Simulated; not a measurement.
# C4H7N: results and run times by method

C4H7N (SMILES CC(C)C#N) has 12 atoms, and is taken here as neutral and with spin multiplicity 3, which need not be its ground state. A run at the B3LYP-D4/def2-TZVP level (197 basis functions) finished in 60 s, on 4 threads of an Intel Xeon at 2.5 GHz (Skylake/Cascade Lake). Every run below took under five minutes.

Neighbour distances: C–N 1.15 Å, C–C 1.46 to 1.54 Å, C–H 1.09 Å. Single point with forces, run with an electronic-structure code. Settings: def2-TZVP (197 functions); unrestricted. B3LYP-D4 took 60 s on 4 threads of an Intel Xeon at 2.5 GHz (Skylake/Cascade Lake). Result: energy −211.23313 hartree, dipole 2.99 D.

Another geometry was used too. Neighbour distances: C–N 1.14 Å, C–C 1.45 to 1.53 Å, C–H 1.09 to 1.10 Å. Single point, run with an electronic-structure code. Settings: def2-SVP (105 functions); unrestricted; no search from other starts. r²SCAN-D4 took 3.3 s on 4 threads of an AMD EPYC 9R14 (Zen 4). Result: energy −210.84135 hartree.

The B3LYP-D4/def2-TZVP run was launched with `dft run input.yaml --threads 4 --pin off --max-ram 11264MiB --backend cpu --events-out ev --progress --plain --runs-dir out`.

Each time is the wall time of a single run on a shared host, where other jobs can slow it. The program was a development build of December 2026, and later builds may differ in speed. Unless noted, its times include a search for a lower state from other starts. The results hold for the settings shown, and need not be converged.
